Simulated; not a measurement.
# Timings for Ta11CN20: PBEsol, HSE06 and more

The system is a supercell of composition Ta11CN20 with a charge of −1 per cell. A run at the HSE06 level (32 atoms, 1×1×1 shifted k mesh) needed 27 s, on 8 threads of an Arm Neoverse V2, building on an earlier run. Every run below took under a minute.

Cell: 32 atoms, edges of 5.462, 10.924 and 10.235 Å, angles of 90°, 90° and 138.4°, 12.67 Å³ per atom. Single points with forces, run with an electronic-structure code. Settings: a 1×1×1 shifted k mesh; no spin polarisation. Hardware for each run: 8 threads of an Arm Neoverse V2.
- PBEsol (plane waves to 550 eV with PAW (an earlier set)): 3.7 s; gap 2.05 eV, largest force 0.017 eV/Å
- r²SCAN (plane waves to 500 eV with PAW (an earlier set)): 4.8 s; gap 2.41 eV, largest force 0.230 eV/Å
- HSE06 (plane waves to 420 eV with PAW (an earlier set); started from an earlier run; also populations and analysis of states): 27 s; gap 3.21 eV, largest force 0.385 eV/Å

No ratio to PBEsol is drawn for r²SCAN or HSE06, since the runs differ in settings. At one k point in this cell, the results of HSE06 may be off.

The HSE06 run was launched with `dft run input.yaml --threads 8 --pin off --max-ram 19783MiB --backend cpu --events-out ev --progress --plain --runs-dir out`.

Each time is the wall time of a single run on a host shared with other jobs, which makes it rough. The program was a development build of December 2026, and later builds may differ in speed. Gaps lie between the cell's highest filled and lowest empty level on the k mesh. The 1×1×1 mesh is coarse, and a denser one would cost more. The results hold for the settings shown, and need not be converged.
